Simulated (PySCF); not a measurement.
# C5H7: results and run times by method

C5H7 (SMILES [CH2]CC#CC) has 12 atoms, and is taken here as neutral and with spin multiplicity 2. A run at the B3LYP-D3(BJ)/def2-TZVP level (197 basis functions) took 37 s in PySCF, on 1 thread of an Intel Xeon at 2.5 GHz.

Neighbour distances: C–C 1.20 to 1.48 Å, C–H 1.07 to 1.10 Å. Single points, computed with PySCF 2.14.0 (with in-house routines). Settings: unrestricted; density fitting. Each one ran with 1 thread of an Intel Xeon at 2.5 GHz.

| Method | Basis | Energy (hartree) | Dipole (D) | Wall time |
| --- | --- | --- | --- | --- |
| B3LYP-D3(BJ) | def2-TZVP (197 functions) | −194.71028 | 0.29 | 37 s |
| BHandHLYP | def2-SV(P) (84 functions) | −194.33217 | 0.21 | 17 s |

No ratio is drawn from the two times, since the runs differ in settings.

Each time is the wall time of a single run on a host shared with other jobs, which makes it rough. Results belong to these settings; their convergence is not shown here.
